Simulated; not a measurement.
# The cost of calculations on C5H7NO2S

C5H7NO2S (SMILES NC(=O)C1CSCC1=O) has 16 atoms, and is taken here as neutral and with spin multiplicity 3, which need not be its ground state. A run at the PBE0/def2-SVPD level (249 basis functions) needed 17 s, on 4 threads of an Arm Neoverse V2. Every run below took under a minute.

Neighbour distances include: C–S 1.81 to 1.82 Å, C–O 1.21 Å, C–N 1.35 Å, C–C 1.52 to 1.53 Å. Single point, computed with an electronic-structure code. Settings: def2-SVPD (249 functions); unrestricted. PBE0 took 17 s on 4 threads of an Arm Neoverse V2. Result: energy −797.05506 hartree.

Another geometry was used too. Neighbour distances include: C–S 1.81 to 1.82 Å, C–O 1.20 to 1.21 Å, C–N 1.35 Å, C–C 1.50 to 1.55 Å. Single point, computed with an electronic-structure code. Settings: def2-SVP (165 functions); unrestricted; no search from other starts. r²SCAN-D4 took 5.7 s on 4 threads of an Arm Neoverse V2. Result: energy −797.37087 hartree.

The PBE0/def2-SVPD run was launched with `dft run input.yaml --threads 4 --pin off --max-ram 7830MiB --events-out events.jsonl --progress --plain --runs-dir runs`.

Each time is the wall time of a single run on a shared host, where other jobs can slow it. The times of the program are those of a development build of December 2026. Unless noted, its times include a search for a lower state from other starts. Results belong to these settings; their convergence is not shown here.
